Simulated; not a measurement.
# How long does PBE0 take for Cd4?

Cd4 has 4 atoms, and is taken here as neutral and with spin multiplicity 1. A run at the PBE0/def2-TZVPD level (160 basis functions) finished in 3.0 s, on 4 threads of an Arm Neoverse V2, building on an earlier run.

Neighbour distances: Cd–Cd 3.00 to 3.19 Å. Single points, run with an electronic-structure code. Settings: def2-TZVPD (160 functions); no search from other starts; core potential; started from an earlier run. Each run used 4 threads of an Arm Neoverse V2.
- PBE: 1.6 s; energy −671.16529 hartree, HOMO–LUMO gap 2.08 eV
- r²SCAN: 4.2 s; energy −671.36025 hartree, HOMO–LUMO gap 2.31 eV
- PBE0: 3.0 s; energy −671.10596 hartree, HOMO–LUMO gap 3.13 eV

No ratio to PBE is drawn for r²SCAN or PBE0, because of a start from an earlier run.

The PBE0 run was launched with `dft run in.yaml --threads 4 --pin off --events-out ev --progress --plain --max-ram 3916MiB`.

Each time is the wall time of a single run on a shared host, where other jobs can slow it. The times of the program are those of a development build of December 2026. Results belong to these settings; their convergence is not shown here.
